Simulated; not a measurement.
The cost of calculations on LiSi63C63

The system is a supercell of composition LiSi63C63 with a charge of +1 per cell. A run at the HSE06 level (127 atoms, 1×1×1 shifted k mesh) needed 64 s, on one NVIDIA H100 GPU and 4 threads of an AMD EPYC 7R13 (Zen 3), building on an earlier run. Every run below took under five minutes.

Cell: 127 atoms, edges of 12.388 Å, angles of 60°, 10.58 Å³ per atom. Single points with forces, run with an electronic-structure code. Settings: spin-polarised; total moment held. Hardware for each run: one NVIDIA H100 GPU and 4 threads of an AMD EPYC 7R13 (Zen 3).

Method  Basis                         k mesh         Gap (eV)  Largest force (eV/Å)  Net moment (μB)  Wall time  Notes
PBE     PAW (an earlier set), 420 eV  2×2×2 shifted  0.24      0.225                 2.00             26 s       started from an earlier run; also populations, field gradients and analysis of states
r²SCAN  PAW (an earlier set), 500 eV  2×2×2 shifted  0.56      0.181                 2.00             14 s
HSE06   PAW (an earlier set), 420 eV  1×1×1 shifted  –         0.280                 –                64 s       started from an earlier run; also populations, field gradients and analysis of states

No ratio to PBE is drawn for r²SCAN or HSE06, since the runs differ in settings. At one k point in this cell, the results of HSE06 may be off.

Each time is the wall time of a single run on a host shared with other jobs, which makes it rough. Other jobs may have used the GPU too. The program was a development build of December 2026, and later builds may differ in speed. With spin, its times can include a search for a lower state. Gaps lie between the cell's highest filled and lowest empty level on the k mesh. Results belong to these settings; their convergence is not shown here.
